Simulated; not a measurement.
How long does r²SCAN take for Pb3P2S8?

The system is a periodic cell of composition Pb3P2S8. A run at the r²SCAN level (52 atoms, 4×4×4 k mesh) needed 42 min, on 8 threads of an Intel Xeon at 2.5 GHz (Skylake/Cascade Lake).

Cell: 52 atoms, space group P2_13, edges of 10.877 Å, angles of 90°, 24.75 Å³ per atom. Single points, computed with an electronic-structure code. Settings: a 4×4×4 k mesh; no spin polarisation. Each one ran with 8 threads of an Intel Xeon at 2.5 GHz (Skylake/Cascade Lake).

Method  Basis        Gap (eV)  Pressure (GPa)  Largest force (eV/Å)  Wall time  Notes
PBEsol  PAW, 420 eV  2.09      –               –                     10 min     started from an earlier run; also analysis of states
r²SCAN  PAW, 500 eV  2.51      1.3             0.231                 42 min     also forces, stress, bands on a path, DOS, populations and fields on a grid

No cost ratio is given, since the runs differ in settings.

The r²SCAN run was launched with:
    dft run input.yaml --threads 8 --pin off --max-ram 22528MiB --backend cpu --events-out ev --progress --plain --runs-dir out

Each time is the wall time of a single run on a host shared with other jobs, which makes it rough. The times of the program are those of a development build of December 2026. Gaps are read on the k mesh, which can miss the band edges. The results hold for the settings shown, and need not be converged.
